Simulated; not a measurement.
# How long does CCSD(T) take for CHBBrF?

CHBBrF (SMILES FB=CBr) has 5 atoms, and is taken here as neutral and with spin multiplicity 1. A run at the CCSD(T)/def2-TZVPP level (155 basis functions) needed 2.1 min, on 1 thread of an Intel Xeon at 2.5 GHz (Skylake/Cascade Lake). Every run below took under five minutes.

Neighbour distances: C–Br 1.91 Å, B–F 1.28 Å, B–C 1.39 Å, C–H 1.09 Å. Single points, run with an electronic-structure code. Each run used 1 thread of an Intel Xeon at 2.5 GHz (Skylake/Cascade Lake).
- PBE0 (def2-TZVPD, 180 functions; also forces): 16 s; energy −2737.12769 hartree, HOMO–LUMO gap 4.60 eV, dipole 1.71 D
- CCSD(T) (def2-TZVPP, 155 functions; 12 frozen orbitals): 2.1 min; energy −2735.84875 hartree, correlation energy −0.81075 hartree

No cost ratio is given, since the runs differ in settings.

Neighbour distances at the start: C–Br 1.92 Å, B–F 1.29 Å, B–C 1.40 Å, C–H 1.10 Å. Geometry optimisations, computed with an electronic-structure code. Settings: def2-SVP (79 functions). Hardware for each run: 1 thread of an Intel Xeon Platinum 8488C (Sapphire Rapids).
- PBE-D4: 6.1 s; energy −2736.53149 hartree, dipole 1.45 D
- r²SCAN0-D4: 24 s; energy −2736.98179 hartree, dipole 1.78 D

No ratio is drawn from the two times, because of possibly different numbers of steps.

Another geometry was used too. Neighbour distances: C–Br 1.93 Å, B–F 1.28 Å, B–C 1.39 Å, C–H 1.07 Å. Single point, computed with an electronic-structure code. Settings: def2-SVP (79 functions); no search from other starts. r²SCAN-D4 took 3.6 s on 1 thread of an Intel Xeon at 2.5 GHz (Skylake/Cascade Lake). Result: energy −2737.00424 hartree.

The CCSD(T)/def2-TZVPP run was launched with `dft run input.yaml --threads 1 --pin off --max-ram 2610MiB --events-out events.jsonl --progress --plain --runs-dir runs`.

Times are wall-clock times, each measured once on a shared host, where other jobs can slow it. The times of the program are those of a development build of December 2026. Unless noted, its times include a search for a lower state from other starts. The results hold for the settings shown, and need not be converged.
